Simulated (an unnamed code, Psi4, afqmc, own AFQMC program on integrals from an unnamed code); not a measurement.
How long does CCSD(T) take for NS?

NS (SMILES [N]=S) has 2 atoms, and is taken here as neutral and with spin multiplicity 2. A run at the CCSD(T)/pc-3 level (128 basis functions) finished in 19 s in the unnamed code, on 1 thread of an Arm Neoverse V1.

Neighbour distances: N–S 1.49 Å. Single points, run with the unnamed code. Settings: unrestricted.

Method    Basis                   Energy (hartree)  Correlation energy (hartree)  Wall time  Hardware                   Notes
PBE       cc-pVTZ (64 functions)  −452.67326        –                             3.6 s      1 thread, Arm Neoverse V1
SVWN5     cc-pVTZ (64 functions)  −451.09662        –                             2.6 s      1 thread, Arm Neoverse V1
r²SCAN    cc-pVTZ (64 functions)  −452.84391        –                             9.3 s      1 thread, Arm Neoverse V1
HF        cc-pVTZ (64 functions)  −451.95424        –                             1.1 s      1 thread, Arm Neoverse V1
B3LYP     cc-pVTZ (64 functions)  −452.91784        –                             3.9 s      1 thread, Arm Neoverse V1
PBE0      cc-pVTZ (64 functions)  −452.69598        –                             3.9 s      1 thread, Arm Neoverse V1
ωB97M-V   cc-pVTZ (64 functions)  −452.86557        –                             25 s       1 thread, Arm Neoverse V1
B2PLYP    cc-pVTZ (64 functions)  −452.73989        –                             6.6 s      1 thread, Arm Neoverse V1  6 frozen orbitals
MP2       cc-pVTZ (64 functions)  −452.26309        −0.30885                      1.4 s      1 thread, Arm Neoverse V1  6 frozen orbitals
RPA@PBE   cc-pVTZ (64 functions)  −452.48694        −0.56572                      5.4 s      1 thread, Arm Neoverse V1  6 frozen orbitals
CCSD(T)   cc-pVTZ (64 functions)  −452.32686        −0.37262                      4.8 s      1 thread, Arm Neoverse V1  6 frozen orbitals
CCSD(T)   pc-3 (128 functions)    −452.35925        −0.39736                      19 s       1 thread, Arm Neoverse V1  6 frozen orbitals
CCSDT     STO-3G (14 functions)   −446.94874        −0.09972                      0.60 s     1 thread, Arm Neoverse V2  6 frozen orbitals
CCSDT(Q)  STO-3G (14 functions)   −446.94947        −0.10045                      1.4 s      1 thread, Arm Neoverse V2  6 frozen orbitals
CCSDTQ    STO-3G (14 functions)   −446.94988        −0.10086                      24 s       1 thread, Arm Neoverse V2  6 frozen orbitals
full CI   STO-3G (14 functions)   −446.94994        –                             0.16 s     1 thread, Arm Neoverse V2  6 frozen orbitals

No ratio to PBE/cc-pVTZ is drawn for the higher levels, because of different hardware or settings or searches for a lower state. ⟨S²⟩ of the unrestricted determinant reaches 1.25, against 0.75 for a pure spin state. MP2/cc-pVTZ gives 83 % of the correlation energy of CCSD(T)/cc-pVTZ. The T1 diagnostic reaches 0.092, so coupled cluster is less dependable here than usual.

Neighbour distances at the start: N–S 1.49 Å. Geometry optimisations, run with the unnamed code. Settings: def2-TZVPP (73 functions); unrestricted.

Method     Energy (hartree)  Correlation energy (hartree)  Dipole (D)  Wall time  Hardware                          Notes
PBE-D4     −452.67592        –                             1.80        3.0 s      2 threads, AMD EPYC 7R43 (Zen 3)
r²SCAN-D4  −452.84448        –                             1.79        6.7 s      2 threads, AMD EPYC 7R43 (Zen 3)
B3LYP-D4   −452.91978        –                             1.88        3.5 s      2 threads, AMD EPYC 7R43 (Zen 3)
B2PLYP     −452.73972        –                             –           11 s       2 threads, AMD EPYC 7R43 (Zen 3)  6 frozen orbitals
MP2        −452.26740        −0.32249                      –           21 s       1 thread, Arm Neoverse N1         6 frozen orbitals

No ratio to PBE-D4 is drawn for the higher levels, because of different hardware or settings or possibly different numbers of steps. ⟨S²⟩ of the unrestricted determinant reaches 0.96, against 0.75 for a pure spin state.

Neighbour distances: N–S 1.49 Å. Single points, computed with Psi4 1.11. Settings: cc-pVTZ (64 functions); unrestricted. Hardware for each run: 1 thread of an Intel Xeon at 2.5 GHz (Skylake/Cascade Lake).

Method   Energy (hartree)  Correlation energy (hartree)  Dipole (D)  Notes
PBE      −452.67326        –                             1.78
TPSS     −452.93554        –                             1.72        also forces
HF       −451.94513        –                             1.69        also forces
HSE06    −452.71874        –                             1.80        also forces
B2PLYP   −452.73990        –                             –           6 frozen orbitals; density fitting for correlation
MP2      −452.28797        −0.34285                      –           6 frozen orbitals
MP3      −452.29825        −0.35312                      –           6 frozen orbitals
CCSD(T)  −452.32823        −0.38310                      –           6 frozen orbitals

MP2 gives 89 % of the correlation energy of CCSD(T). The T1 diagnostic reaches 0.054, so coupled cluster is less dependable here than usual.

Another geometry was used too. Neighbour distances: N–S 1.55 Å. Single point, computed with afqmc (an in-house AFQMC program). Settings: aug-cc-pVDZ (50 functions); unrestricted; 11 correlated electrons; integrals made beforehand. AFQMC/HF (phaseless, with the HF trial state; statistical error 3.18 millihartree) result: energy −452.24052 hartree.

The CCSD(T)/pc-3 run was launched with:
    dft run job.yaml --threads 1 --pin off --max-ram 3480MiB --events-out events.jsonl --progress --plain --runs-dir runs

Times are wall-clock times, each measured once on a host shared with other jobs, which makes it rough. The times of the unnamed code are those of a development build of December 2026. Unless noted, its times include a search for a lower state from other starts. The results hold for the settings shown, and need not be converged.
